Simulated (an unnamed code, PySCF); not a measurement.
# Timings for C14H14: PBE, CCSD(T) and more

C14H14 (SMILES c1ccc(CCc2ccccc2)cc1) has 28 atoms, and is taken here as neutral and with spin multiplicity 1. A run at the CCSD(T)/def2-TZVPP level (630 basis functions) needed 1.7 min in the unnamed code, on one NVIDIA H100 GPU and 10 threads of an AMD EPYC 7R13 (Zen 3).

Neighbour distances: C–C 1.39 to 1.54 Å, C–H 1.08 to 1.09 Å. Single points, run with the unnamed code. Each one ran with one NVIDIA H100 GPU and 10 threads of an AMD EPYC 7R13 (Zen 3).

| Method | Basis | Energy (hartree) | Correlation energy (hartree) | HOMO–LUMO gap (eV) | Dipole (D) | Wall time | Notes |
| --- | --- | --- | --- | --- | --- | --- | --- |
| BLYP-D4 | def2-TZVPP (630 functions) | −541.93834 | – | 4.76 | – | 2.5 s |  |
| revPBE-D4 | def2-TZVPP (630 functions) | −542.06555 | – | 4.80 | – | 2.6 s |  |
| B97M-V | def2-TZVPP (630 functions) | −542.16488 | – | 5.16 | – | 3.5 s |  |
| r²SCAN-D4 | def2-TZVPP (630 functions) | −541.81155 | – | 5.12 | 0.32 | 3.3 s | also forces |
| HSE06-D4 | def2-TZVPP (630 functions) | −541.46026 | – | 5.88 | – | 2.7 s |  |
| LC-ωPBE | def2-TZVPP (630 functions) | −541.71828 | – | 11.20 | – | 3.2 s |  |
| PBE0-D4 | def2-TZVPP (630 functions) | −541.49380 | – | 6.64 | – | 2.5 s |  |
| B2PLYP | def2-TZVPP (630 functions) | −541.63366 | – | – | – | 5.0 s | 14 frozen orbitals |
| MP2 | def2-QZVPP (1218 functions) | −540.90440 | −2.37583 | – | – | 9.0 s | 14 frozen orbitals |
| RPA@PBE | def2-TZVPP (630 functions) | −541.94260 | −3.55321 | – | – | 4.2 s | 14 frozen orbitals |
| CCSD(T) | def2-TZVPP (630 functions) | −540.91565 | −2.40945 | – | – | 1.7 min | 14 frozen orbitals |

No ratio to BLYP-D4/def2-TZVPP is drawn for the higher levels, because of different settings or a GPU on a shared host.

Another geometry was used too. Neighbour distances: C–C 1.39 to 1.54 Å, C–H 1.09 to 1.10 Å. NMR calculations, run with PySCF 2.14.0 (with in-house routines). Settings: pcSseg-1 (308 functions); density fitting. Each run used 2 threads of an Intel Xeon Platinum 8488C (Sapphire Rapids).

| Method | Mean C shielding (ppm) | Mean H shielding (ppm) | HOMO–LUMO gap (eV) | Notes |
| --- | --- | --- | --- | --- |
| PBE | 58.4 | 25.24 | 4.68 |  |
| PBE0 | 61.1 | 25.23 | 6.54 | also field gradients |

The CCSD(T)/def2-TZVPP run was launched with `dft run in.yaml --threads 10 --pin off --events-out ev --progress --plain --max-ram 110592MiB --backend cuda --devices 0, --max-vram 75GiB`.

Times are wall-clock times, each measured once on a shared host, where other jobs can slow it. The unnamed code was a development build of December 2026, and later builds may differ in speed. Unless noted, its times include a search for a lower state from other starts. Results belong to these settings; their convergence is not shown here.
